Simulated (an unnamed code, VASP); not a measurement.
# The cost of calculations on LuCuAs2

The system is a crystal of composition LuCuAs2. A run at the r²SCAN level (8 atoms, 10×10×4 k mesh) finished in 2.4 min in the unnamed code, on 2 threads of an AMD EPYC (Zen 3).

Cell: 8 atoms, space group P4/nmm, edges of 3.826, 3.826 and 9.736 Å, angles of 90°, 17.82 Å³ per atom. Single points with forces, stress, Bader charges and fields on a grid, computed with the unnamed code. Settings: plane waves to 500 eV with PAW; a 10×10×4 k mesh; no spin polarisation. Each run used 2 threads of an AMD EPYC (Zen 3).

| Method | Gap (eV) | Pressure (GPa) | Largest force (eV/Å) | Wall time |
| --- | --- | --- | --- | --- |
| PBE | none | 2.5 | 0.235 | 2.3 min |
| r²SCAN | none | 0.5 | 0.124 | 2.4 min |

No ratio is drawn from the two times, since the runs differ in settings.

The starting cell is the same as above. Relaxation of cell and atoms, computed with VASP 6.6.1. Settings: plane waves to 600 eV with PAW (As, Cu, Lu); a 5×5×3 k mesh; no spin polarisation; r²SCAN-D3(BJ). Result: relaxed volume 17.65 Å³/atom, no gap.

The r²SCAN run was launched with `dft run input.yaml --threads 2 --pin off --max-ram 4096MiB --backend cpu --events-out ev --progress --plain --runs-dir out`.

Each time is the wall time of a single run on a shared host, where other jobs can slow it. The times of the unnamed code are those of a development build of December 2026. The results hold for the settings shown, and need not be converged.
